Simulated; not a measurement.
# The cost of calculations on C2O2Se

C2O2Se (SMILES O=C=C=[O+][Se-]) has 5 atoms, and is taken here as neutral and with spin multiplicity 1. A run at the r²SCAN-D4/def2-SVP level (88 basis functions) took 5.4 s, on 1 thread of an AMD EPYC (Zen 3). Every run below took under ten seconds.

Neighbour distances: Se–O 1.84 Å, C–O 1.17 to 1.24 Å, C–C 1.28 Å. Single points, computed with an electronic-structure code. Each one ran with 1 thread of an AMD EPYC (Zen 3).

| Method | Basis | Energy (hartree) | Wall time | Notes |
| --- | --- | --- | --- | --- |
| r²SCAN-D4 | def2-SVP (88 functions) | −2627.46801 | 5.4 s | no search from other starts |
| HF | STO-3G (38 functions) | −2595.81693 | 1.4 s |  |

No cost ratio is given, since the runs differ in settings.

The r²SCAN-D4/def2-SVP run was launched with `dft run input.yaml --threads 1 --pin off --max-ram 2610MiB --events-out events.jsonl --progress --plain --runs-dir runs`.

Times are wall-clock times, each measured once on a shared host, where other jobs can slow it. The program was a development build of December 2026, and later builds may differ in speed. Unless noted, its times include a search for a lower state from other starts. Results belong to these settings; their convergence is not shown here.
